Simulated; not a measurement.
# C7H8N: results and run times by method

C7H8N (SMILES C=Cc1cc[nH+]cc1) has 16 atoms, and is taken here with a charge of +1 and with spin multiplicity 1. A run at the CCSD(T)/def2-SVP level (152 basis functions) took 39 s, on 4 threads of an Arm Neoverse V2.

Neighbour distances: C–N 1.35 Å, C–C 1.34 to 1.46 Å, N–H 1.02 Å, C–H 1.09 Å. Single points, computed with an electronic-structure code. Hardware for each run: 4 threads of an Arm Neoverse V2.
- MP2 (def2-TZVPP, 360 functions; 8 frozen orbitals): 11 s; energy −325.36231 hartree, correlation energy −1.28597 hartree
- CCSD(T) (def2-SVP, 152 functions; 8 frozen orbitals): 39 s; energy −324.88619 hartree, correlation energy −1.16498 hartree

No cost ratio is given, since the runs differ in settings.

Another geometry was used too. Neighbour distances: C–N 1.34 Å, C–C 1.33 to 1.45 Å, N–H 1.02 Å, C–H 1.08 Å. Single point, run with an electronic-structure code. Settings: def2-SVP (152 functions); no search from other starts. r²SCAN-D4 took 2.2 s on 4 threads of an Arm Neoverse V2. Result: energy −325.63117 hartree.

The CCSD(T)/def2-SVP run was launched with `dft run input.yaml --threads 4 --pin off --max-ram 7830MiB --events-out events.jsonl --progress --plain --runs-dir runs`.

Times are wall-clock times, each measured once on a host shared with other jobs, which makes it rough. The times of the program are those of a development build of December 2026. Unless noted, its times include a search for a lower state from other starts. Results belong to these settings; their convergence is not shown here.
